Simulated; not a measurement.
# What PBE and HSE06 cost for Cu2HgGeS4

The system is a crystal of composition Cu2HgGeS4. A run at the HSE06 level (16 atoms, 2×2×2 k mesh) took 81 s, on one NVIDIA H100 GPU and 2 threads of an AMD EPYC 7R13 (Zen 3).

Cell: 16 atoms, space group Pmn2_1, edges of 7.704, 6.544 and 6.316 Å, angles of 90°, 19.90 Å³ per atom. Single points with forces, stress and bands on a path, run with an electronic-structure code. Settings: no spin polarisation. Each one ran with one NVIDIA H100 GPU and 2 threads of an AMD EPYC 7R13 (Zen 3).

| Method | Basis | k mesh | Gap (eV) | Pressure (GPa) | Largest force (eV/Å) | Wall time | Notes |
| --- | --- | --- | --- | --- | --- | --- | --- |
| PBE | PAW, 420 eV | 4×4×4 | 0.10 | 2.4 | 0.216 | 29 s |  |
| r²SCAN | PAW, 500 eV | 4×4×4 | 0.36 | 0.0 | 0.002 | 28 s |  |
| HSE06 | PAW, 420 eV | 2×2×2 | 1.21 | 0.7 | 0.445 | 81 s | also fields on a grid |

No ratio to PBE is drawn for r²SCAN or HSE06, since the runs differ in settings.

Starting cell: 16 atoms, space group Pmn2_1, edges of 7.789, 6.625 and 6.373 Å, angles of 90°, 20.55 Å³ per atom. Relaxation of cell and atoms, computed with an electronic-structure code. Further output: fields on a grid. Settings: plane waves to 500 eV with PAW; a 4×4×4 k mesh; no spin polarisation. r²SCAN took 90 s on one NVIDIA H100 GPU and 2 threads of an AMD EPYC 7R13 (Zen 3). Result: relaxed volume 19.90 Å³/atom, gap 0.36 eV.

Each time is the wall time of a single run on a shared host, where other jobs can slow it. Other jobs may have used the GPU too. The program was a development build of December 2026, and later builds may differ in speed. Gaps are read on the k mesh, which can miss the band edges. The results hold for the settings shown, and need not be converged.
